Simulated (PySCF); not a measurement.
# What HF and B3LYP cost for SiN2H5

SiN2H5 (SMILES [NH]N[SiH3]) has 8 atoms, and is taken here as neutral and with spin multiplicity 2. A run at the B3LYP-D3(BJ)/def2-TZVP level (129 basis functions) needed 11 s in PySCF, on 1 thread of an Intel Xeon at 2.5 GHz.

Neighbour distances: Si–N 1.76 Å, N–N 1.34 Å, Si–H 1.49 to 1.50 Å, N–H 1.02 to 1.03 Å. Single points, run with PySCF 2.14.0 (with in-house routines). Settings: unrestricted; density fitting. Each run used 1 thread of an Intel Xeon at 2.5 GHz.

| Method | Basis | Energy (hartree) | Dipole (D) | Wall time |
| --- | --- | --- | --- | --- |
| HF | aug-pcseg-1 (118 functions) | −400.64759 | 1.83 | 2.8 s |
| B3LYP-D3(BJ) | def2-TZVP (129 functions) | −402.03190 | 2.04 | 11 s |

No ratio is drawn from the two times, since the runs differ in settings.

Each time is the wall time of a single run on a shared host, where other jobs can slow it. Results belong to these settings; their convergence is not shown here.
